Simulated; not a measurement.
# What HF and r²SCAN cost for CH6AlClSi

CH6AlClSi (SMILES [CH3][AlH-]([SiH2+])[Cl]) has 10 atoms, and is taken here as neutral and with spin multiplicity 1. A run at the r²SCAN-D4/def2-SVP level (98 basis functions) finished in 5.1 s, on 2 threads of an AMD EPYC (Zen 3). Every run below took under ten seconds.

Neighbour distances include: Al–Cl 2.07 Å, Al–Si 2.52 Å, Al–C 2.00 Å, Si–H 1.48 to 1.49 Å. Single points, run with an electronic-structure code. Hardware for each run: 2 threads of an AMD EPYC (Zen 3).

| Method | Basis | Energy (hartree) | Wall time | Notes |
| --- | --- | --- | --- | --- |
| r²SCAN-D4 | def2-SVP (98 functions) | −1033.38388 | 5.1 s | no search from other starts |
| HF | STO-3G (38 functions) | −1020.14017 | 0.91 s |  |

No ratio is drawn from the two times, since the runs differ in settings.

The r²SCAN-D4/def2-SVP run was launched with `dft run input.yaml --threads 2 --pin off --max-ram 4350MiB --events-out events.jsonl --progress --plain --runs-dir runs`.

Times are wall-clock times, each measured once on a host shared with other jobs, which makes it rough. The program was a development build of December 2026, and later builds may differ in speed. Unless noted, its times include a search for a lower state from other starts. Results belong to these settings; their convergence is not shown here.
